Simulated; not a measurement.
Timings for C2H5BS: PBE and B3LYP

C2H5BS (SMILES BC(C)=S) has 9 atoms, and is taken here as neutral and with spin multiplicity 1. A geometry optimisation at the B3LYP-D4/6-31G* level (74 basis functions) needed 54 s, on 1 thread of an Intel Xeon Platinum 8375C (Ice Lake). Every run below took under a minute.

Neighbour distances at the start include: C–S 1.41 Å, C–C 1.48 Å, B–C 1.52 Å, C–H 1.07 to 1.17 Å. Geometry optimisations, run with an electronic-structure code.

Method    Basis                    Energy (hartree)  Dipole (D)  Wall time  Hardware
PBE-D4    def2-SVP (85 functions)  −501.70833        2.74        28 s       2 threads, Arm Neoverse V1
B3LYP-D4  6-31G* (74 functions)    −502.24349        2.56        54 s       1 thread, Intel Xeon Platinum 8375C (Ice Lake)

No cost ratio is given, since the runs differ in hardware and settings.

The B3LYP-D4/6-31G* run was launched with:
    dft run input.yaml --threads 1 --pin off --max-ram 2048MiB --backend cpu --events-out ev --progress --plain --runs-dir out

Times are wall-clock times, each measured once on a shared host, where other jobs can slow it. The program was a development build of December 2026, and later builds may differ in speed. Unless noted, its times include a search for a lower state from other starts. Results belong to these settings; their convergence is not shown here.
